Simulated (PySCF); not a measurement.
# C9H4O2 at 2 levels of theory: results, times and hardware

C9H4O2 (SMILES CC#CC#Cc1cc(=O)c1=O) has 15 atoms, and is taken here as neutral and with spin multiplicity 1. An NMR calculation at the PBE0/pcSseg-1 level (207 basis functions) finished in 1.7 min in PySCF, on 1 thread of an Intel Xeon at 2.5 GHz. Every run below took under five minutes.

Neighbour distances: C–O 1.19 Å, C–C 1.22 to 1.57 Å, C–H 1.09 to 1.10 Å. NMR calculations, computed with PySCF 2.14.0 (with in-house routines). Settings: density fitting.

| Method | Basis | Mean C shielding (ppm) | Mean H shielding (ppm) | HOMO–LUMO gap (eV) | Wall time | Hardware | Notes |
| --- | --- | --- | --- | --- | --- | --- | --- |
| PBE0 | pcSseg-1 (207 functions) | 52.3 | 26.92 | 4.13 | 1.7 min | 1 thread, Intel Xeon at 2.5 GHz | continuum solvent, tetrahydrofuran |
| WP04 | pcSseg-2 (452 functions) | 39.4 | 27.63 | 3.15 | 4.0 min | 2 threads, Intel Xeon at 2.5 GHz |  |

No cost ratio is given, since the runs differ in hardware and settings.

Each time is the wall time of a single run on a shared host, where other jobs can slow it. The results hold for the settings shown, and need not be converged.
